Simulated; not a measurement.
# Timings for C3H8N: r²SCAN and CCSD(T)

C3H8N (SMILES [CH2]N(C)C) has 12 atoms, and is taken here as neutral and with spin multiplicity 4, which need not be its ground state. A run at the CCSD(T)/def2-mTZVPP level (121 basis functions) needed 41 s, on 4 threads of an Arm Neoverse V2. Every run below took under a minute.

Neighbour distances: C–N 1.37 to 1.44 Å, C–H 1.08 to 1.10 Å. Single points, computed with an electronic-structure code. Each one ran with 4 threads of an Arm Neoverse V2.

| Method | Basis | Energy (hartree) | Correlation energy (hartree) | Dipole (D) | Wall time | Notes |
| --- | --- | --- | --- | --- | --- | --- |
| r²SCAN | 6-31++G** (120 functions) | −173.48813 | – | 1.50 | 9.5 s | restricted open-shell; also forces |
| CCSD(T) | def2-mTZVPP (121 functions) | −173.09892 | −0.67963 | – | 41 s | 4 frozen orbitals; unrestricted |

No cost ratio is given, since the runs differ in settings.

The CCSD(T)/def2-mTZVPP run was launched with `dft run in.yaml --threads 4 --pin off --events-out ev --progress --plain --max-ram 10444MiB`.

Times are wall-clock times, each measured once on a shared host, where other jobs can slow it. The times of the program are those of a development build of December 2026. Unless noted, its times include a search for a lower state from other starts. The results hold for the settings shown, and need not be converged.
